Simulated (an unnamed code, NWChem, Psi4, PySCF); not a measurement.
The cost of calculations on NaLi

NaLi has 2 atoms, and is taken here with a charge of +1 and with spin multiplicity 2. A run at the CCSD(T)/cc-pVQZ-DK level (114 basis functions) took 8.1 s in the unnamed code, on 1 thread of an Arm Neoverse V1.

Neighbour distances: Na–Li 2.81 Å. Single points, run with the unnamed code. Settings: unrestricted. Hardware for each run: 1 thread of an Arm Neoverse V1.

Method    Basis                       Energy (hartree)  Correlation energy (hartree)  Wall time  Notes
PBE       cc-pVTZ (64 functions)      −169.46379        –                             4.8 s
revPBE    cc-pVTZ (64 functions)      −169.56462        –                             4.8 s
r²SCAN    cc-pVTZ (64 functions)      −169.57197        –                             11 s
HF        cc-pVTZ (64 functions)      −169.13537        –                             0.60 s
B3LYP     cc-pVTZ (64 functions)      −169.62349        –                             7.2 s
PBE0      cc-pVTZ (64 functions)      −169.48542        –                             6.0 s
ωB97M-V   cc-pVTZ (64 functions)      −169.57336        –                             45 s
B2PLYP    cc-pVTZ (64 functions)      −169.48008        –                             7.2 s      1 frozen orbital
MP2       cc-pVTZ (64 functions)      −169.15856        −0.02319                      0.66 s     1 frozen orbital
RPA@PBE   cc-pVTZ (64 functions)      −169.19897        −0.06867                      5.4 s      1 frozen orbital
CCSD(T)   cc-pVTZ (64 functions)      −169.16201        −0.02664                      3.9 s      1 frozen orbital
CCSD(T)   cc-pVQZ-DK (114 functions)  −169.38043        −0.03486                      8.1 s      1 frozen orbital
CCSDT     STO-3G (14 functions)       −167.16567        −0.04254                      1.4 s      1 frozen orbital
CCSDT(Q)  STO-3G (14 functions)       −167.16552        −0.04239                      3.6 s      1 frozen orbital
CCSDTQ    STO-3G (14 functions)       −167.16553        −0.04240                      52 s       1 frozen orbital
full CI   STO-3G (14 functions)       −167.16552        –                             6.0 s      1 frozen orbital

No ratio to PBE/cc-pVTZ is drawn for the higher levels, because of different settings or searches for a lower state. MP2/cc-pVTZ gives 87 % of the correlation energy of CCSD(T)/cc-pVTZ.

The geometry is the same as above. Single points, computed with Psi4 1.11. Settings: cc-pVTZ (64 functions); unrestricted.

Method      Energy (hartree)  Correlation energy (hartree)  Hardware                                               Notes
SVWN5       −168.61919        –                             1 thread, AMD EPYC (Zen 3)                             also forces
M06-L       −169.60181        –                             1 thread, AMD EPYC (Zen 3)                             also forces
HF          −169.13537        –                             1 thread, AMD EPYC (Zen 3)                             also forces
BHLYP       −169.59686        –                             1 thread, AMD EPYC (Zen 3)                             also forces
DSD-PBEP86  −169.32435        –                             1 thread, Intel Xeon Platinum 8488C (Sapphire Rapids)  1 frozen orbital; density fitting for correlation
MP2         −169.15856        −0.02319                      1 thread, AMD EPYC (Zen 3)                             1 frozen orbital
MP3         −169.16094        −0.02557                      1 thread, Intel Xeon Platinum 8488C (Sapphire Rapids)  1 frozen orbital
CCSD(T)     −169.16201        −0.02664                      1 thread, AMD EPYC (Zen 3)                             1 frozen orbital

MP2 gives 87 % of the correlation energy of CCSD(T).

The geometry is the same as above. Single points, run with PySCF 2.14.0. Settings: STO-3G (14 functions); unrestricted.

Method   Energy (hartree)  Correlation energy (hartree)  Hardware                   Notes
PBE      −167.39122        –                             1 thread, Arm Neoverse V1
r²SCAN   −167.51186        –                             1 thread, Arm Neoverse V1
HF       −167.12313        –                             1 thread, Arm Neoverse V2
PBE0     −167.43147        –                             1 thread, Arm Neoverse V1
B2PLYP   −167.43554        –                             1 thread, Arm Neoverse V1  1 frozen orbital
MP2      −167.16281        −0.03968                      1 thread, Arm Neoverse V1  1 frozen orbital
CISD     −167.16384        −0.04071                      1 thread, Arm Neoverse V1  1 frozen orbital
CCSD(T)  −167.16566        −0.04253                      1 thread, Arm Neoverse V1  1 frozen orbital
CCSDT    −167.16567        −0.04254                      1 thread, Arm Neoverse V1  1 frozen orbital

No ratio to PBE is drawn for the higher levels, because of a very short run.

The geometry is the same as above. Single points, run with NWChem 7.3.0. Settings: cc-pVTZ (64 functions); unrestricted.

Method   Energy (hartree)  Correlation energy (hartree)  Hardware                         Notes
PBE      −169.46379        –                             1 thread, AMD EPYC 7B13 (Zen 3)
r²SCAN   −169.57197        –                             1 thread, AMD EPYC 7B13 (Zen 3)
HF       −169.13537        –                             1 thread, AMD EPYC 7R43 (Zen 3)
B3LYP    −169.62349        –                             1 thread, AMD EPYC 7B13 (Zen 3)
B2PLYP   −169.48008        –                             1 thread, AMD EPYC 9R45 (Zen 5)  1 frozen orbital
MP2      −169.15856        −0.02319                      1 thread, AMD EPYC 7R43 (Zen 3)  1 frozen orbital
MP3      −169.16094        −0.02557                      1 thread, AMD EPYC 9R45 (Zen 5)  1 frozen orbital
CCSD(T)  −169.16201        −0.02664                      1 thread, AMD EPYC 7B13 (Zen 3)  1 frozen orbital

MP2 gives 87 % of the correlation energy of CCSD(T).

The CCSD(T)/cc-pVQZ-DK run was launched with:
    dft run in.yaml --threads 1 --pin off --max-ram 3480MiB --events-out events.jsonl --progress --plain --runs-dir runs

Each time is the wall time of a single run on a host shared with other jobs, which makes it rough. The unnamed code was a development build of December 2026, and later builds may differ in speed. Unless noted, its times include a search for a lower state from other starts. Results belong to these settings; their convergence is not shown here.
